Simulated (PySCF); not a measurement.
# How long does PBE0 take for C5H7Cl?

C5H7Cl (SMILES C#CC(C)CCl) has 13 atoms, and is taken here as neutral and with spin multiplicity 1. An NMR calculation at the PBE0/pcSseg-1 level (144 basis functions) needed 14 s in PySCF, on 1 thread of an Arm Neoverse V2. Every run below took under a minute.

Neighbour distances: C–Cl 1.79 Å, C–C 1.20 to 1.53 Å, C–H 1.05 to 1.10 Å. NMR calculations, run with PySCF 2.14.0 (with in-house routines). Settings: density fitting. Each one ran with 1 thread of an Arm Neoverse V2.
- BLYP (def2-SVPD, 183 functions): 19 s; mean C shielding 138.2 ppm, mean H shielding 29.60 ppm, HOMO–LUMO gap 5.96 eV
- PBE0 (pcSseg-1, 144 functions; also field gradients and fields on a grid): 14 s; mean C shielding 131.9 ppm, mean H shielding 29.51 ppm, HOMO–LUMO gap 8.44 eV
- ωB97X (pcSseg-1, 144 functions; also field gradients): 11 s; mean C shielding 134.8 ppm, mean H shielding 29.65 ppm, HOMO–LUMO gap 13.07 eV

No ratio to BLYP/def2-SVPD is drawn for PBE0/pcSseg-1 or ωB97X/pcSseg-1, since the runs differ in settings.

Times are wall-clock times, each measured once on a shared host, where other jobs can slow it. Results belong to these settings; their convergence is not shown here.
